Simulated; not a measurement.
# Ba4: results and run times by method

Ba4 has 4 atoms, and is taken here as neutral and with spin multiplicity 3, which need not be its ground state. A run at the RPA@PBE/def2-TZVP level (160 basis functions) finished in 13 s, on 4 threads of an Arm Neoverse V1, building on an earlier run. Every run below took under five minutes.

Neighbour distances: Ba–Ba 4.27 to 4.48 Å. Single points, computed with an electronic-structure code. Settings: def2-TZVP (160 functions); unrestricted; no search from other starts; core potential; started from an earlier run. Hardware for each run: 4 threads of an Arm Neoverse V1.

| Method | Energy (hartree) | Correlation energy (hartree) | Wall time | Notes |
| --- | --- | --- | --- | --- |
| BLYP | −101.75815 | – | 17 s |  |
| PBE | −101.95078 | – | 17 s |  |
| B97M-V | −101.91627 | – | 1.9 min |  |
| r²SCAN | −101.89516 | – | 55 s |  |
| LC-ωPBE | −101.90581 | – | 41 s |  |
| PBE0 | −101.85860 | – | 22 s |  |
| r²SCAN0 | −101.78784 | – | 60 s |  |
| MP2 | −101.00785 | −0.61768 | 11 s | no frozen orbitals |
| RPA@PBE | −101.46282 | −1.13342 | 13 s | no frozen orbitals |

No ratio to PBE is drawn for the higher levels, because of a start from an earlier run. ⟨S²⟩ of the unrestricted determinant reaches 3.93, against 2.00 for a pure spin state.

The RPA@PBE run was launched with `dft run in.yaml --threads 4 --pin off --events-out ev --progress --plain --max-ram 3916MiB`.

Each time is the wall time of a single run on a host shared with other jobs, which makes it rough. The times of the program are those of a development build of December 2026. Results belong to these settings; their convergence is not shown here.
